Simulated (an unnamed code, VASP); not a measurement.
# H3OBr at 2 levels of theory: results, times and hardware

The system is a crystal of composition H3OBr. A relaxation of cell and atoms at the r²SCAN+rVV10 level (10 atoms, 6×6×6 k mesh) needed 63 min in VASP, with 1 MPI rank on an Intel Xeon Platinum 8481C (Sapphire Rapids).

Starting cell: 10 atoms, space group I4/mcm, edges of 4.756 Å, angles of 110.2°, 110.2° and 108.1°, 8.28 Å³ per atom. Relaxation of cell and atoms, computed with VASP 6.6.1. Settings: plane waves to 660 eV with PAW (Br, H, O); a 6×6×6 k mesh; no spin polarisation. r²SCAN+rVV10 took 63 min with 1 MPI rank on an Intel Xeon Platinum 8481C (Sapphire Rapids). Result: relaxed volume 8.41 Å³/atom, gap 0.78 eV.

The time of r²SCAN+rVV10 includes a first relaxation with PBE, which took 13 min.

Starting cell: 10 atoms, space group I4/mcm, edges of 5.927 Å, angles of 122.6°, 122.6° and 85.6°, 14.11 Å³ per atom. Relaxation of cell and atoms, computed with the unnamed code. Settings: plane waves to 420 eV with PAW; a 6×6×6 k mesh; no spin polarisation; PBEsol. Result: relaxed volume 8.28 Å³/atom, gap 0.44 eV.

Each step of the r²SCAN+rVV10 run was launched with `mpirun -np 1 vasp_std > vasp.out`.

Times are wall-clock times, each measured once on a host shared with other jobs, which makes it rough. The unnamed code was a development build of December 2026. Gaps are read on the k mesh, which can miss the band edges. Results belong to these settings; their convergence is not shown here.
